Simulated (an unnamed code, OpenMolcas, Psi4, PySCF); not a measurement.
# CHClFNSi at 19 levels of theory: results, times and hardware

CHClFNSi (SMILES FC1=N[SiH]1Cl) has 6 atoms, and is taken here as neutral and with spin multiplicity 1. A run at the CCSD(T)/def2-TZVPP level (191 basis functions) needed 91 s in the unnamed code, on 2 threads of an Arm Neoverse V1.

Neighbour distances include: Si–Cl 2.02 Å, Si–N 1.77 Å, Si–C 1.76 Å, C–F 1.31 Å. Single points, computed with the unnamed code. Hardware for each run: 2 threads of an Arm Neoverse V1.

| Method | Basis | Energy (hartree) | Correlation energy (hartree) | HOMO–LUMO gap (eV) | Dipole (D) | Wall time | Notes |
| --- | --- | --- | --- | --- | --- | --- | --- |
| LDA | def2-TZVPP (191 functions) | −939.04591 | – | 4.37 | – | 1.4 s |  |
| BLYP-D4 | def2-TZVPP (191 functions) | −943.07865 | – | 4.49 | – | 2.5 s |  |
| B97M-V | def2-TZVPP (191 functions) | −942.86420 | – | 5.08 | – | 11 s |  |
| r²SCAN-D4 | def2-TZVPP (191 functions) | −942.95421 | – | 4.94 | 2.18 | 7.0 s | also forces |
| HSE06-D4 | def2-TZVPP (191 functions) | −942.60596 | – | 5.98 | – | 4.2 s |  |
| LC-ωPBE | def2-TZVPP (191 functions) | −942.75604 | – | 11.67 | – | 3.0 s |  |
| PBE0-D4 | def2-TZVPP (191 functions) | −942.62864 | – | 6.76 | – | 3.7 s |  |
| PBE-QIDH | def2-TZVPP (191 functions) | −942.42513 | – | – | – | 7.0 s | 13 frozen orbitals |
| MP2 | def2-QZVPP (341 functions) | −941.86635 | −0.96449 | – | – | 21 s | 13 frozen orbitals |
| RPA@PBE | def2-TZVPP (191 functions) | −942.20227 | −1.39661 | – | – | 6.0 s | 13 frozen orbitals |
| CCSD(T) | def2-TZVPP (191 functions) | −941.82523 | −0.95377 | – | – | 91 s | 13 frozen orbitals |

At the same numerical settings on the same kind of machine, PBE-QIDH/def2-TZVPP took about 5.0 times as long as LDA/def2-TZVPP, RPA@PBE/def2-TZVPP about 4.3 times and CCSD(T)/def2-TZVPP about 65 times. No ratio to LDA/def2-TZVPP is drawn for r²SCAN-D4/def2-TZVPP or MP2/def2-QZVPP, since the runs differ in settings.

Neighbour distances include: Si–Cl 2.02 Å, Si–N 1.77 Å, Si–C 1.76 Å, C–F 1.31 Å. Single points, computed with Psi4 1.11. Settings: 6-31G* (80 functions).

| Method | Energy (hartree) | Correlation energy (hartree) | HOMO–LUMO gap (eV) | Dipole (D) | Hardware | Notes |
| --- | --- | --- | --- | --- | --- | --- |
| PBE | −942.40357 | – | 4.66 | 1.80 | 1 thread, Intel Xeon Platinum 8259CL (Cascade Lake) | also forces |
| r²SCAN | −942.79529 | – | 5.14 | 1.98 | 1 thread, Intel Xeon Platinum 8259CL (Cascade Lake) |  |
| HF | −940.71859 | – | 13.50 | 2.73 | 1 thread, Intel Xeon Platinum 8259CL (Cascade Lake) | also forces |
| PBE0 | −942.46929 | – | 6.97 | 2.09 | 1 thread, Intel Xeon Platinum 8259CL (Cascade Lake) |  |
| DSD-PBEP86 | −941.94774 | – | – | – | 1 thread, Intel Xeon 6975P-C (Granite Rapids) | 13 frozen orbitals; density fitting for correlation |
| MP2 | −941.37194 | −0.65334 | – | – | 1 thread, Intel Xeon Platinum 8259CL (Cascade Lake) | 13 frozen orbitals |
| MP3 | −941.38788 | −0.66928 | – | – | 1 thread, Intel Xeon 6975P-C (Granite Rapids) | 13 frozen orbitals |
| CCSD(T) | −941.42112 | −0.70252 | – | – | 1 thread, Intel Xeon Platinum 8259CL (Cascade Lake) | 13 frozen orbitals |

No ratio to PBE is drawn for the higher levels, since the runs differ in hardware or settings. MP2 gives 93 % of the correlation energy of CCSD(T).

The geometry is the same as just above. Single points, computed with OpenMolcas 26.06. Settings: 6-31G* (80 functions). Each run used 1 thread of an Intel Xeon Platinum 8259CL (Cascade Lake).

| Method | Energy (hartree) | Correlation energy (hartree) | HOMO–LUMO gap (eV) | Dipole (D) | Notes |
| --- | --- | --- | --- | --- | --- |
| PBE | −942.40357 | – | 4.66 | 1.80 | also forces |
| r²SCAN | −942.79539 | – | 5.14 | 1.98 | also forces |
| HF | −940.71859 | – | 13.50 | 2.73 | also forces |
| PBE0 | −942.46929 | – | 6.97 | 2.09 | also forces |
| B2PLYP | −942.49601 | – | – | – | 13 frozen orbitals |
| MP2 | −941.37194 | −0.65334 | – | – | 13 frozen orbitals |
| CCSD(T) | −941.42112 | −0.70252 | – | – | 13 frozen orbitals |

MP2 gives 93 % of the correlation energy of CCSD(T).

The geometry is the same as just above. Single points, computed with PySCF 2.14.0. Settings: 6-31G* (80 functions).

| Method | Energy (hartree) | Correlation energy (hartree) | HOMO–LUMO gap (eV) | Dipole (D) | Hardware | Notes |
| --- | --- | --- | --- | --- | --- | --- |
| PBE | −942.40357 | – | 4.66 | 1.80 | 1 thread, Arm Neoverse V2 | also forces |
| B3LYP | −942.96630 | – | 6.52 | 2.08 | 1 thread, Arm Neoverse V2 | also forces |
| CCSD(T) | −941.42112 | −0.70252 | – | – | 1 thread, Arm Neoverse V1 | 13 frozen orbitals |

With matching settings and hardware, B3LYP took about as long as PBE. No ratio to PBE is drawn for CCSD(T), since the runs differ in hardware and settings.

The CCSD(T)/def2-TZVPP run was launched with `dft run in.yaml --threads 2 --pin off --events-out ev --progress --plain --max-ram 4352MiB`.

Each time is the wall time of a single run on a shared host, where other jobs can slow it. The unnamed code was a development build of December 2026, and later builds may differ in speed. Unless noted, its times include a search for a lower state from other starts. The results hold for the settings shown, and need not be converged.
